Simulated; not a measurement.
# AlSiH4O: results and run times by method

AlSiH4O has 7 atoms, and is taken here with a charge of −1 and with spin multiplicity 1. A run at the CCSD(T)/def2-TZVPPD level (204 basis functions) needed 47 s, on 2 threads of an Arm Neoverse V2. Every run below took under a minute.

Neighbour distances include: Al–Si 2.36 Å, Si–O 1.72 Å, Si–H 1.52 Å, Al–H 1.63 Å. Single points, computed with an electronic-structure code. Settings: def2-TZVPPD (204 functions). Hardware for each run: 2 threads of an Arm Neoverse V2.

| Method | Energy (hartree) | Correlation energy (hartree) | HOMO–LUMO gap (eV) | Wall time | Notes |
| --- | --- | --- | --- | --- | --- |
| PBE-D4 | −609.27111 | – | – | 2.5 s |  |
| r²SCAN-D4 | −609.54217 | – | – | 4.6 s |  |
| B3LYP-D4 | −609.69382 | – | – | 3.7 s |  |
| PBE0-D4 | −609.31747 | – | 3.01 | 3.1 s |  |
| ωB97M-V | −609.55944 | – | – | 11 s |  |
| CCSD(T) | −608.62159 | −0.52644 | – | 47 s | 11 frozen orbitals |

With matching settings and hardware, r²SCAN-D4 took about 1.9 times as long as PBE-D4, ωB97M-V about 4.5 times and CCSD(T) about 19 times.

The CCSD(T) run was launched with `dft run in.yaml --threads 2 --pin off --events-out ev --progress --plain --max-ram 4352MiB`.

Each time is the wall time of a single run on a host shared with other jobs, which makes it rough. The times of the program are those of a development build of December 2026. Unless noted, its times include a search for a lower state from other starts. The results hold for the settings shown, and need not be converged.
